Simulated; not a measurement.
# The cost of calculations on CH3CuN

CH3CuN has 6 atoms, and is taken here with a charge of −1 and with spin multiplicity 1. A run at the CCSD(T)/def2-SVPD level (98 basis functions) finished in 52 s, on 1 thread of an AMD EPYC (Zen 3).

Neighbour distances: Cu–C 1.91 Å, C–N 1.18 Å, Cu–H 1.47 to 1.54 Å. Single points, computed with an electronic-structure code. Each one ran with 1 thread of an AMD EPYC (Zen 3).

| Method | Basis | Energy (hartree) | Correlation energy (hartree) | Wall time | Notes |
| --- | --- | --- | --- | --- | --- |
| MP2 | def2-TZVPPD (192 functions) | −1734.28300 | −1.34294 | 24 s | 7 frozen orbitals |
| CCSD(T) | def2-SVPD (98 functions) | −1733.42820 | −0.82754 | 52 s | 7 frozen orbitals |

No ratio is drawn from the two times, since the runs differ in settings.

Another geometry was used too. Neighbour distances: Cu–C 1.80 Å, C–N 1.15 Å, Cu–H 1.42 to 1.45 Å. Single point, run with an electronic-structure code. Settings: def2-SVPD (98 functions); no search from other starts. r²SCAN-D4 took 10 s on 1 thread of an AMD EPYC (Zen 3). Result: energy −1734.80982 hartree.

The CCSD(T)/def2-SVPD run was launched with `dft run input.yaml --threads 1 --pin off --max-ram 2610MiB --events-out events.jsonl --progress --plain --runs-dir runs`.

Each time is the wall time of a single run on a host shared with other jobs, which makes it rough. The program was a development build of December 2026, and later builds may differ in speed. Unless noted, its times include a search for a lower state from other starts. Results belong to these settings; their convergence is not shown here.
